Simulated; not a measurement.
# C5H8Cl2: results and run times by method

C5H8Cl2 (SMILES ClC1CCC(Cl)C1) has 15 atoms, and is taken here as neutral and with spin multiplicity 1. A run at the CCSD(T)/def2-SVP level (146 basis functions) finished in 53 s, on 2 threads of an Arm Neoverse V1.

Neighbour distances: C–Cl 1.81 to 1.83 Å, C–C 1.53 to 1.55 Å, C–H 1.10 Å. Single points, computed with an electronic-structure code. Each one ran with 2 threads of an Arm Neoverse V1.
- MP2 (def2-TZVPP, 351 functions; 15 frozen orbitals): 20 s; energy −1114.32522 hartree, correlation energy −1.23001 hartree
- CCSD(T) (def2-SVP, 146 functions; 15 frozen orbitals): 53 s; energy −1113.64136 hartree, correlation energy −1.07425 hartree

No cost ratio is given, since the runs differ in settings.

Another geometry was used too. Neighbour distances: C–Cl 1.79 Å, C–C 1.52 to 1.54 Å, C–H 1.09 Å. Single point, computed with an electronic-structure code. Settings: def2-SVP (146 functions); no search from other starts. r²SCAN-D4 took 4.5 s on 2 threads of an Arm Neoverse V1. Result: energy −1115.14894 hartree, HOMO–LUMO gap 6.80 eV.

The CCSD(T)/def2-SVP run was launched with `dft run input.yaml --threads 2 --pin off --max-ram 5220MiB --events-out events.jsonl --progress --plain --runs-dir runs`.

Each time is the wall time of a single run on a host shared with other jobs, which makes it rough. The program was a development build of December 2026, and later builds may differ in speed. Unless noted, its times include a search for a lower state from other starts. Results belong to these settings; their convergence is not shown here.
